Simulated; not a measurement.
Sb2AsP at 10 levels of theory: results, times and hardware

Sb2AsP has 4 atoms, and is taken here as neutral and with spin multiplicity 1. A run at the CCSD(T)/def2-TZVP level (185 basis functions) needed 91 s, on 4 threads of an Intel Xeon at 2.5 GHz, building on an earlier run. Every run below took under five minutes.

Neighbour distances: Sb–Sb 2.80 Å, Sb–As 2.63 Å, Sb–P 2.55 Å, As–P 2.35 Å. Single points, computed with an electronic-structure code. Settings: def2-TZVP (185 functions); no search from other starts; core potential; started from an earlier run. Each one ran with 4 threads of an Intel Xeon at 2.5 GHz.

Method      Energy (hartree)  Correlation energy (hartree)  HOMO–LUMO gap (eV)  Dipole (D)  Wall time  Notes
PBE-D4      −3057.39285       –                             3.50                1.15        9.0 s      also forces
revPBE-D4   −3057.74543       –                             3.51                –           9.5 s
r²SCAN-D4   −3058.02599       –                             3.82                –           12 s
HF          −3053.55552       –                             9.22                –           13 s
B3LYP-D4    −3058.08957       –                             4.60                –           13 s
PBE0-D4     −3057.49317       –                             4.99                –           13 s
r²SCAN0-D4  −3057.94163       –                             5.18                –           18 s
B2PLYP      −3056.95821       –                             –                   –           29 s       22 frozen orbitals
RPA@PBE     −3055.00430       −1.50869                      –                   –           14 s       22 frozen orbitals
CCSD(T)     −3054.67309       −1.11753                      –                   –           91 s       22 frozen orbitals

No ratio to PBE-D4 is drawn for the higher levels, since the runs differ in settings.

The CCSD(T) run was launched with:
    dft run in.yaml --threads 4 --pin off --events-out ev --progress --plain --max-ram 3916MiB

Times are wall-clock times, each measured once on a shared host, where other jobs can slow it. The times of the program are those of a development build of December 2026. Results belong to these settings; their convergence is not shown here.
